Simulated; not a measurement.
# What PBE and RPA@PBE cost for Hg5O5

Hg5O5 has 10 atoms, and is taken here with a charge of −1 and with spin multiplicity 2. A run at the RPA@PBE/def2-SVPD level (290 basis functions) finished in 61 s, on 4 threads of an Arm Neoverse V2, building on an earlier run. Every run below took under five minutes.

Neighbour distances: Hg–Hg 2.87 to 3.13 Å, Hg–O 1.99 to 2.45 Å, O–O 1.27 to 1.45 Å. Single points, computed with an electronic-structure code. Settings: unrestricted; no search from other starts; core potential. Each run used 4 threads of an Arm Neoverse V2.

| Method | Basis | Energy (hartree) | Correlation energy (hartree) | Wall time | Notes |
| --- | --- | --- | --- | --- | --- |
| PBE-D4 | def2-SVPD (290 functions) | −1143.01243 | – | 20 s | started from an earlier run |
| r²SCAN-D4 | def2-SVP (230 functions) | −1143.28552 | – | 82 s | started from an earlier run |
| B3LYP-D3(BJ)-ATM | def2-mTZVPP (300 functions) | −1143.88490 | – | 62 s |  |
| PBE0-D4 | def2-SVPD (290 functions) | −1142.72735 | – | 84 s | started from an earlier run |
| MP2 | def2-SVPD (290 functions) | −1139.30264 | −2.94867 | 63 s | 5 frozen orbitals; started from an earlier run |
| RPA@PBE | def2-SVPD (290 functions) | −1140.13883 | −4.04070 | 61 s | 5 frozen orbitals; started from an earlier run |

No ratio to PBE-D4/def2-SVPD is drawn for the higher levels, because of different settings or a start from an earlier run. ⟨S²⟩ of the unrestricted determinant reaches 1.67, against 0.75 for a pure spin state.

The RPA@PBE/def2-SVPD run was launched with `dft run in.yaml --threads 4 --pin off --events-out ev --progress --plain --max-ram 6963MiB`.

Times are wall-clock times, each measured once on a host shared with other jobs, which makes it rough. The program was a development build of December 2026, and later builds may differ in speed. The results hold for the settings shown, and need not be converged.
